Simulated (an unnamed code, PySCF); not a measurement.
What r²SCAN cost for C4H4ClFO2

C4H4ClFO2 (SMILES O=C1OCC1(F)CCl) has 12 atoms, and is taken here as neutral and with spin multiplicity 1.

Neighbour distances include: C–Cl 1.78 Å, C–F 1.37 Å, C–O 1.18 to 1.44 Å, C–C 1.52 to 1.55 Å. Single points, computed with the unnamed code. Each run used 4 threads of an Arm Neoverse V1.

Method     Basis                     Energy (hartree)  Wall time  Notes
r²SCAN-D4  def2-SVP (136 functions)  −864.61695        1.8 s      no search from other starts
HF         STO-3G (48 functions)     −852.22860        0.20 s

No cost ratio is given, since the runs differ in settings.

Another geometry was used too. Neighbour distances include: C–Cl 1.79 Å, C–F 1.41 Å, C–O 1.20 to 1.44 Å, C–C 1.47 to 1.56 Å. The geometry need not be a minimum. NMR calculation, run with PySCF 2.14.0 (with in-house routines). Settings: pcSseg-1 (163 functions); density fitting; PBE0. Result: mean C shielding 87.4 ppm, mean H shielding 26.84 ppm, HOMO–LUMO gap 7.49 eV.

The r²SCAN-D4/def2-SVP run was launched with:
    dft run input.yaml --threads 4 --pin off --max-ram 7830MiB --events-out events.jsonl --progress --plain --runs-dir runs

Times are wall-clock times, each measured once on a host shared with other jobs, which makes it rough. The times of the unnamed code are those of a development build of December 2026. Unless noted, its times include a search for a lower state from other starts. Results belong to these settings; their convergence is not shown here.
